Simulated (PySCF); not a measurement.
# What B97-2 and PBE0 cost for C5H15NSi2

C5H15NSi2 (SMILES CCCN1[SiH2]CC[SiH2]1) has 23 atoms, and is taken here as neutral and with spin multiplicity 1. An NMR calculation at the PBE0/pcSseg-1 level (225 basis functions) finished in 42 s in PySCF, on 1 thread of an Arm Neoverse V1. Every run below took under a minute.

Neighbour distances include: Si–N 1.75 Å, Si–C 1.89 Å, C–N 1.45 Å, C–C 1.52 to 1.54 Å. NMR calculations, run with PySCF 2.14.0 (with in-house routines). Settings: pcSseg-1 (225 functions); density fitting. Each one ran with 1 thread of an Arm Neoverse V1.
- B97-2: 39 s; mean C shielding 162.4 ppm, mean H shielding 29.08 ppm, HOMO–LUMO gap 7.08 eV
- PBE0 (continuum solvent, tetrahydrofuran): 42 s; mean C shielding 163.8 ppm, mean H shielding 28.92 ppm, HOMO–LUMO gap 7.33 eV

No ratio is drawn from the two times, since the runs differ in settings.

Each time is the wall time of a single run on a shared host, where other jobs can slow it. The results hold for the settings shown, and need not be converged.
